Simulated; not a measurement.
# CH7N2: results and run times by method

CH7N2 (SMILES NC[NH3+]) has 10 atoms, and is taken here with a charge of +1 and with spin multiplicity 3, which need not be its ground state. A run at the PBE0/def2-TZVPD level (174 basis functions) took 21 s, on 1 thread of an AMD EPYC (Zen 3). Every run below took under a minute.

Neighbour distances: C–N 1.38 to 1.62 Å, N–H 1.02 to 1.04 Å, C–H 1.11 Å. Single point, computed with an electronic-structure code. Settings: def2-TZVPD (174 functions); unrestricted. PBE0 took 21 s on 1 thread of an AMD EPYC (Zen 3). Result: energy −151.22073 hartree.

Another geometry was used too. Neighbour distances: C–N 1.35 to 1.66 Å, N–H 1.01 to 1.02 Å, C–H 1.09 Å. Single point, computed with an electronic-structure code. Settings: def2-SVP (77 functions); unrestricted; no search from other starts. r²SCAN-D4 took 8.4 s on 1 thread of an AMD EPYC (Zen 3). Result: energy −151.11477 hartree.

The PBE0/def2-TZVPD run was launched with `dft run input.yaml --threads 1 --pin off --max-ram 2610MiB --events-out events.jsonl --progress --plain --runs-dir runs`.

Times are wall-clock times, each measured once on a shared host, where other jobs can slow it. The times of the program are those of a development build of December 2026. Unless noted, its times include a search for a lower state from other starts. Results belong to these settings; their convergence is not shown here.
